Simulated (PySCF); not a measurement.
C6H18Se2Si3: results and run times by method

C6H18Se2Si3 (SMILES C[Si]1(C)[Se][Si](C)(C)[Si](C)(C)[Se]1) has 29 atoms, and is taken here as neutral and with spin multiplicity 1. An NMR calculation at the PBE0/pcSseg-1 level (346 basis functions) needed 3.2 min in PySCF, on 1 thread of an Arm Neoverse V1. Every run below took under five minutes.

Neighbour distances: Si–Se 2.30 to 2.31 Å, Si–Si 2.34 Å, Si–C 1.87 to 1.88 Å, C–H 1.10 Å. NMR calculations, run with PySCF 2.14.0 (with in-house routines). Settings: pcSseg-1 (346 functions); density fitting. Each one ran with 1 thread of an Arm Neoverse V1.

Method    Mean C shielding (ppm)  Mean H shielding (ppm)  HOMO–LUMO gap (eV)  Wall time  Notes
PBE0      179.6                   30.73                   6.12                3.2 min    also field gradients
mPW1PW91  178.7                   30.78                   6.15                3.0 min

No cost ratio is given, since the runs differ in settings.

Each time is the wall time of a single run on a host shared with other jobs, which makes it rough. The results hold for the settings shown, and need not be converged.
